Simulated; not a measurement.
# CHF2KS at 2 levels of theory: results, times and hardware

CHF2KS has 6 atoms, and is taken here as neutral and with spin multiplicity 1. A run at the r²SCAN-D4/def2-SVP level (89 basis functions) finished in 3.9 s, on 1 thread of an Arm Neoverse V2. Every run below took under ten seconds.

Neighbour distances include: K–S 2.86 Å, K–C 3.41 Å, C–S 1.76 Å, C–F 1.37 Å. Single points, computed with an electronic-structure code. Each run used 1 thread of an Arm Neoverse V2.
- r²SCAN-D4 (def2-SVP, 89 functions; no search from other starts): 3.9 s; energy −1236.00404 hartree
- HF (STO-3G, 38 functions): 0.24 s; energy −1220.34908 hartree

No cost ratio is given, since the runs differ in settings.

The r²SCAN-D4/def2-SVP run was launched with `dft run input.yaml --threads 1 --pin off --max-ram 2610MiB --events-out events.jsonl --progress --plain --runs-dir runs`.

Times are wall-clock times, each measured once on a host shared with other jobs, which makes it rough. The times of the program are those of a development build of December 2026. Unless noted, its times include a search for a lower state from other starts. The results hold for the settings shown, and need not be converged.
